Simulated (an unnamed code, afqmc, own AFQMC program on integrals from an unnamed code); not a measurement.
# AlNH: results and run times by method

AlNH has 3 atoms, and is taken here with a charge of +1 and with spin multiplicity 1. A run at the AFQMC/HF/cc-pVQZ level (144 basis functions) finished in afqmc, on one NVIDIA H100 GPU and 2 threads of an AMD EPYC 7R13 (Zen 3), building on an earlier run.

Neighbour distances: Al–N 1.73 Å, Al–H 1.58 Å. Single points, computed with the unnamed code.

| Method | Basis | Energy (hartree) | Correlation energy (hartree) | Wall time | Hardware | Notes |
| --- | --- | --- | --- | --- | --- | --- |
| PBE | cc-pVTZ (78 functions) | −297.13270 | – | 8.5 s | 1 thread, AMD EPYC 7R13 (Zen 3) | unrestricted |
| r²SCAN | cc-pVTZ (78 functions) | −297.28436 | – | 14 s | 1 thread, AMD EPYC 7R13 (Zen 3) | unrestricted; also forces |
| HF | cc-pVTZ (78 functions) | −296.58643 | – | 3.0 s | 1 thread, AMD EPYC 7R13 (Zen 3) | unrestricted |
| B3LYP | cc-pVTZ (78 functions) | −297.36310 | – | 7.5 s | 1 thread, AMD EPYC 7R13 (Zen 3) | unrestricted |
| HSE06 | cc-pVTZ (78 functions) | −297.15111 | – | 9.0 s | 1 thread, AMD EPYC 7R13 (Zen 3) | unrestricted |
| PBE0 | cc-pVTZ (78 functions) | −297.15970 | – | 7.5 s | 1 thread, AMD EPYC 7R13 (Zen 3) | unrestricted; also forces |
| B2PLYP | cc-pVTZ (78 functions) | −297.18381 | – | 7.0 s | 1 thread, AMD EPYC 7R13 (Zen 3) | 6 frozen orbitals; unrestricted |
| RPA@PBE | cc-pVTZ (78 functions) | −296.92546 | −0.36137 | 9.5 s | 1 thread, AMD EPYC 7R13 (Zen 3) | 6 frozen orbitals; unrestricted |
| CCSD(T) | cc-pVTZ (78 functions) | −296.75905 | −0.24050 | 6.0 s | 1 thread, AMD EPYC 7R13 (Zen 3) | 6 frozen orbitals; also forces |
| CCSD(T) | def2-QZVPP (157 functions) | −296.78029 | −0.25359 | 11 s | 1 × NVIDIA H100 + 2 threads, AMD EPYC 7R13 (Zen 3) | 6 frozen orbitals |
| full CI | 6-31G (24 functions) | −296.56239 | – | 21 s | 1 × NVIDIA H100 + 1 thread, AMD EPYC 7R13 (Zen 3) | 6 frozen orbitals |

No ratio to PBE/cc-pVTZ is drawn for the higher levels, because of different hardware or settings or searches for a lower state. ⟨S²⟩ of the unrestricted determinant reaches 1.01, against 0.00 for a pure spin state.

The geometry is the same as above. Single point, run with afqmc (an in-house AFQMC program). Settings: cc-pVQZ (144 functions); 8 correlated electrons; integrals made beforehand; AFQMC/HF (phaseless, with the HF trial state; statistical error 0.84 millihartree) on one NVIDIA H100 GPU and 2 threads of an AMD EPYC 7R13 (Zen 3). Result: energy −296.78717 hartree.

The AFQMC/HF/cc-pVQZ run was launched with `afqmc ham --method phaseless --trial hf --walkers 400 --populations 10 --least-time 40 --time-step 0.005 --steps-per-block 20 --equilibration-blocks 112 --max-blocks 4000 --target-error 0.0008500000000000001 --factor-cut 1e-05 --seed 2850 --taylor-order 6`.

Each time is the wall time of a single run on a host shared with other jobs, which makes it rough. Other jobs may have used the GPU too. The unnamed code was a development build of December 2026, and later builds may differ in speed. Unless noted, its times include a search for a lower state from other starts. The results hold for the settings shown, and need not be converged.
